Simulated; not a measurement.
# How long does r²SCAN take for Si2NH2F2?

Si2NH2F2 (SMILES F[SiH]1[N][SiH]1F) has 7 atoms, and is taken here as neutral and with spin multiplicity 2. A run at the r²SCAN-D4/def2-SVP level (88 basis functions) finished in 1.2 s, on 2 threads of an Intel Xeon 6975P-C (Granite Rapids). Every run below took under ten seconds.

Neighbour distances: Si–Si 2.41 Å, Si–F 1.62 Å, Si–N 1.69 Å, Si–H 1.44 Å. Single points, run with an electronic-structure code. Settings: unrestricted. Hardware for each run: 2 threads of an Intel Xeon 6975P-C (Granite Rapids).

| Method | Basis | Energy (hartree) | Wall time | Notes |
| --- | --- | --- | --- | --- |
| r²SCAN-D4 | def2-SVP (88 functions) | −834.13529 | 1.2 s | no search from other starts |
| HF | STO-3G (35 functions) | −822.08853 | 0.26 s |  |

No ratio is drawn from the two times, since the runs differ in settings.

The r²SCAN-D4/def2-SVP run was launched with `dft run input.yaml --threads 2 --pin off --max-ram 4350MiB --events-out events.jsonl --progress --plain --runs-dir runs`.

Times are wall-clock times, each measured once on a host shared with other jobs, which makes it rough. The program was a development build of December 2026, and later builds may differ in speed. Unless noted, its times include a search for a lower state from other starts. The results hold for the settings shown, and need not be converged.
